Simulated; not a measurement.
# Timings for Mo32S65: PBE, HSE06 and more

The system is a supercell of composition Mo32S65 with a charge of −1 per cell. A run at the HSE06 level (97 atoms, 1×1×1 shifted k mesh) finished in 1.7 min, on one NVIDIA H100 GPU and 4 threads of an AMD EPYC 7R13 (Zen 3), building on an earlier run. Every run below took under five minutes.

Cell: 97 atoms, edges of 12.489, 12.489 and 12.083 Å, angles of 90°, 90° and 120°, 16.83 Å³ per atom. Single points with forces, run with an electronic-structure code. Settings: spin-polarised; total moment held. Each one ran with one NVIDIA H100 GPU and 4 threads of an AMD EPYC 7R13 (Zen 3).
- PBE (plane waves to 420 eV with PAW (an earlier set); 2×2×2 shifted mesh; started from an earlier run; also populations, field gradients and analysis of states): 36 s; gap 0.24 eV, largest force 0.045 eV/Å, net moment 1.00 μB
- r²SCAN (plane waves to 500 eV with PAW (an earlier set); 1×1×1 shifted mesh): 9.5 s; gap 0.48 eV, largest force 0.228 eV/Å, net moment 1.00 μB
- HSE06 (plane waves to 420 eV with PAW (an earlier set); 1×1×1 shifted mesh; started from an earlier run; also populations, field gradients and analysis of states): 1.7 min; largest force 0.566 eV/Å

No ratio to PBE is drawn for r²SCAN or HSE06, since the runs differ in settings. At one k point in this cell, the results of HSE06 may be off.

Each time is the wall time of a single run on a host shared with other jobs, which makes it rough. Other jobs may have used the GPU too. The program was a development build of December 2026, and later builds may differ in speed. With spin, its times can include a search for a lower state. Gaps lie between the cell's highest filled and lowest empty level on the k mesh. The results hold for the settings shown, and need not be converged.
